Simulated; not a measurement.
# Timings for C5Ge: PBE, CCSD(T) and more

C5Ge has 6 atoms, and is taken here as neutral and with spin multiplicity 1. A run at the CCSD(T)/def2-TZVPP level (203 basis functions) finished in 1.7 min, on 4 threads of an Arm Neoverse V1, building on an earlier run. Every run below took under five minutes.

Neighbour distances: Ge–C 2.00 to 2.17 Å, C–C 1.41 to 1.70 Å. Single points, computed with an electronic-structure code. Settings: no search from other starts; started from an earlier run. Each run used 4 threads of an Arm Neoverse V1.

| Method | Basis | Energy (hartree) | Correlation energy (hartree) | HOMO–LUMO gap (eV) | Dipole (D) | Wall time | Notes |
| --- | --- | --- | --- | --- | --- | --- | --- |
| BLYP-D4 | def2-TZVP (203 functions) | −2267.24327 | – | 2.43 | – | 2.2 s |  |
| PBE-D4 | def2-TZVP (203 functions) | −2266.70230 | – | 2.43 | 3.21 | 2.4 s | also forces |
| r²SCAN-D4 | def2-TZVP (203 functions) | −2267.11366 | – | 2.71 | – | 4.5 s |  |
| PBE0-D4 | def2-TZVP (203 functions) | −2266.73962 | – | 4.33 | – | 3.0 s |  |
| B2PLYP | def2-TZVP (203 functions) | −2266.69747 | – | – | – | 5.5 s | 14 frozen orbitals |
| CCSD(T) | def2-TZVPP (203 functions) | −2265.40706 | −1.05915 | – | – | 1.7 min | 14 frozen orbitals |

No ratio to PBE-D4/def2-TZVP is drawn for the higher levels, since the runs differ in settings.

The CCSD(T)/def2-TZVPP run was launched with `dft run in.yaml --threads 4 --pin off --events-out ev --progress --plain --max-ram 4787MiB`.

Times are wall-clock times, each measured once on a host shared with other jobs, which makes it rough. The program was a development build of December 2026, and later builds may differ in speed. The results hold for the settings shown, and need not be converged.
